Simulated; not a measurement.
# What PBE and CCSD(T) cost for CH2AlF2

CH2AlF2 (SMILES F[C+](F)[AlH2]) has 6 atoms, and is taken here with a charge of +1 and with spin multiplicity 1. A run at the CCSD(T)/def2-TZVPP level (163 basis functions) finished in 22 s, on 2 threads of an Intel Xeon Platinum 8488C (Sapphire Rapids). Every run below took under a minute.

Neighbour distances: Al–C 2.19 Å, C–F 1.25 Å, Al–H 1.56 Å. Single points, computed with an electronic-structure code. Settings: def2-TZVPP (163 functions). Each run used 2 threads of an Intel Xeon Platinum 8488C (Sapphire Rapids).
- PBE-D4: 1.4 s; energy −480.79888 hartree
- r²SCAN-D4: 2.9 s; energy −481.03691 hartree
- B3LYP-D4: 2.2 s; energy −481.19864 hartree
- PBE0-D4: 2.2 s; energy −480.81860 hartree, HOMO–LUMO gap 4.98 eV
- ωB97M-V: 4.9 s; energy −481.09414 hartree
- CCSD(T) (8 frozen orbitals): 22 s; energy −480.35262 hartree, correlation energy −0.74257 hartree

At the same numerical settings on the same kind of machine, r²SCAN-D4 took about 2.1 times as long as PBE-D4, ωB97M-V about 3.6 times and CCSD(T) about 16 times.

The CCSD(T) run was launched with `dft run in.yaml --threads 2 --pin off --events-out ev --progress --plain --max-ram 4352MiB`.

Each time is the wall time of a single run on a shared host, where other jobs can slow it. The program was a development build of December 2026, and later builds may differ in speed. Unless noted, its times include a search for a lower state from other starts. Results belong to these settings; their convergence is not shown here.
